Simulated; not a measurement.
# What r²SCAN and CCSD(T) cost for InBNH4F

InBNH4F has 8 atoms, and is taken here as neutral and with spin multiplicity 1. A run at the CCSD(T)/def2-SVP level (88 basis functions) needed 8.7 s, on 1 thread of an Intel Xeon Platinum 8375C (Ice Lake).

Neighbour distances include: In–F 2.27 Å, In–N 2.38 Å, B–F 1.52 Å, B–N 1.57 Å. Single points, computed with an electronic-structure code. Settings: core potential. Hardware for each run: 1 thread of an Intel Xeon Platinum 8375C (Ice Lake).

| Method | Basis | Energy (hartree) | Correlation energy (hartree) | HOMO–LUMO gap (eV) | Dipole (D) | Wall time | Notes |
| --- | --- | --- | --- | --- | --- | --- | --- |
| PBE0 | def2-TZVPD (206 functions) | −371.97407 | – | 5.15 | 4.43 | 9.9 s | also forces |
| MP2 | def2-TZVPP (199 functions) | −371.15993 | −0.86609 | – | – | 7.2 s | 7 frozen orbitals |
| CCSD(T) | def2-SVP (88 functions) | −370.65743 | −0.58398 | – | – | 8.7 s | 7 frozen orbitals |

No ratio to PBE0/def2-TZVPD is drawn for MP2/def2-TZVPP or CCSD(T)/def2-SVP, since the runs differ in settings.

Another geometry was used too. Neighbour distances include: In–F 2.34 Å, In–N 2.42 Å, B–F 1.54 Å, B–N 1.57 Å. Single point, computed with an electronic-structure code. Settings: def2-SVP (88 functions); no search from other starts; core potential. r²SCAN-D4 took 2.0 s on 1 thread of an Intel Xeon Platinum 8375C (Ice Lake). Result: energy −371.92567 hartree, HOMO–LUMO gap 3.64 eV.

The CCSD(T)/def2-SVP run was launched with `dft run input.yaml --threads 1 --pin off --max-ram 2610MiB --events-out events.jsonl --progress --plain --runs-dir runs`.

Each time is the wall time of a single run on a shared host, where other jobs can slow it. The times of the program are those of a development build of December 2026. Unless noted, its times include a search for a lower state from other starts. The results hold for the settings shown, and need not be converged.
